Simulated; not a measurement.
Timings for PdAg2O2: PBE, HSE06 and more

The system is a crystal of composition PdAg2O2. A run at the HSE06 level (5 atoms, 6×6×6 k mesh) took 2.1 min, on one NVIDIA H100 GPU and 2 threads of an AMD EPYC 7R13 (Zen 3).

Cell: 5 atoms, space group Immm, edges of 5.615 Å, angles of 149.1°, 132.2° and 58°, 13.35 Å³ per atom. Single points with forces, stress and bands on a path, computed with an electronic-structure code. Settings: no spin polarisation.

Method  Basis        k mesh    Gap (eV)  Pressure (GPa)  Largest force (eV/Å)  Wall time  Hardware                                            Notes
PBE     PAW, 420 eV  10×10×10  0.02      6.6             0.119                 11 s       2 threads, AMD EPYC 7R13 (Zen 3)                    also fields on a grid
r²SCAN  PAW, 500 eV  10×10×10  0.30      2.1             0.020                 21 s       2 threads, AMD EPYC 7R13 (Zen 3)                    also fields on a grid
HSE06   PAW, 420 eV  6×6×6     1.16      2.0             0.544                 2.1 min    1 × NVIDIA H100 + 2 threads, AMD EPYC 7R13 (Zen 3)
PBE0    PAW, 420 eV  6×6×6     1.88      2.0             0.545                 2.0 min    1 × NVIDIA H100 + 2 threads, AMD EPYC 7R13 (Zen 3)  also fields on a grid

No ratio to PBE is drawn for r²SCAN, HSE06 or PBE0, since the runs differ in hardware or settings.

Starting cell: 5 atoms, space group Immm, edges of 5.652 Å, angles of 149.1°, 132.5° and 57.8°, 13.56 Å³ per atom. Relaxations of cell and atoms, run with an electronic-structure code. Settings: a 14×14×14 k mesh; no spin polarisation.

Method  Basis        Relaxed volume (Å³/atom)  Gap (eV)  Wall time  Hardware
PBE     PAW, 420 eV  14.26                     none      20 min     1 thread, Intel Xeon at 2.5 GHz (Skylake/Cascade Lake)
r²SCAN  PAW, 500 eV  13.62                     0.26      2.8 min    1 thread, AMD EPYC 9R45 (Zen 5)

No ratio is drawn from the two times, since the runs differ in hardware and settings.

The r²SCAN (relaxation) run was launched with:
    dft run input.yaml --threads 1 --pin off --max-ram 2560MiB --backend cpu --events-out ev --progress --plain --runs-dir out

Times are wall-clock times, each measured once on a host shared with other jobs, which makes it rough. Other jobs may have used the GPU too. The program was a development build of December 2026, and later builds may differ in speed. Gaps are read on the k mesh, which can miss the band edges. Results belong to these settings; their convergence is not shown here.
